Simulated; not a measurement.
TiBr3 at 3 levels of theory: results, times and hardware

TiBr3 has 4 atoms, and is taken here with a charge of +1 and with spin multiplicity 3, which need not be its ground state. A run at the B3LYP-D4/def2-TZVP level (189 basis functions) took 13 s, on 4 threads of an Arm Neoverse V1, building on an earlier run. Every run below took under a minute.

Neighbour distances: Ti–Br 2.34 Å. Single points, run with an electronic-structure code. Settings: def2-TZVP (189 functions); unrestricted; no search from other starts. Hardware for each run: 4 threads of an Arm Neoverse V1.

Method    Energy (hartree)  Wall time  Notes
PBE-D4    −8570.39079       4.8 s      started from an earlier run
B3LYP-D4  −8571.85897       13 s       started from an earlier run
PBE0-D4   −8570.65537       15 s

No ratio to PBE-D4 is drawn for B3LYP-D4 or PBE0-D4, because of different settings or a start from an earlier run.

The B3LYP-D4 run was launched with:
    dft run in.yaml --threads 4 --pin off --events-out ev --progress --plain --max-ram 4787MiB

Times are wall-clock times, each measured once on a host shared with other jobs, which makes it rough. The program was a development build of December 2026, and later builds may differ in speed. Results belong to these settings; their convergence is not shown here.
